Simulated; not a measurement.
# What r²SCAN and PBE0 cost for GaGeSiH4Cl

GaGeSiH4Cl (SMILES [SiH3][GeH-][Ga+][Cl]) has 8 atoms, and is taken here as neutral and with spin multiplicity 3, which need not be its ground state. A run at the PBE0/def2-TZVPD level (233 basis functions) took 52 s, on 2 threads of an Intel Xeon Platinum 8259CL (Cascade Lake). Every run below took under a minute.

Neighbour distances include: Ga–Ge 2.43 Å, Ga–Cl 2.17 Å, Ge–Si 2.50 Å, Ge–H 1.62 Å. Single point, computed with an electronic-structure code. Settings: def2-TZVPD (233 functions); unrestricted. PBE0 took 52 s on 2 threads of an Intel Xeon Platinum 8259CL (Cascade Lake). Result: energy −4753.12418 hartree.

Another geometry was used too. Neighbour distances include: Ga–Ge 2.50 Å, Ga–Cl 2.13 Å, Ge–Si 2.43 Å, Ge–H 1.63 Å. Single point, computed with an electronic-structure code. Settings: def2-SVP (120 functions); unrestricted; no search from other starts. r²SCAN-D4 took 5.1 s on 2 threads of an Intel Xeon Platinum 8259CL (Cascade Lake). Result: energy −4753.10957 hartree.

The PBE0/def2-TZVPD run was launched with `dft run input.yaml --threads 2 --pin off --max-ram 4350MiB --events-out events.jsonl --progress --plain --runs-dir runs`.

Each time is the wall time of a single run on a host shared with other jobs, which makes it rough. The program was a development build of December 2026, and later builds may differ in speed. Unless noted, its times include a search for a lower state from other starts. The results hold for the settings shown, and need not be converged.
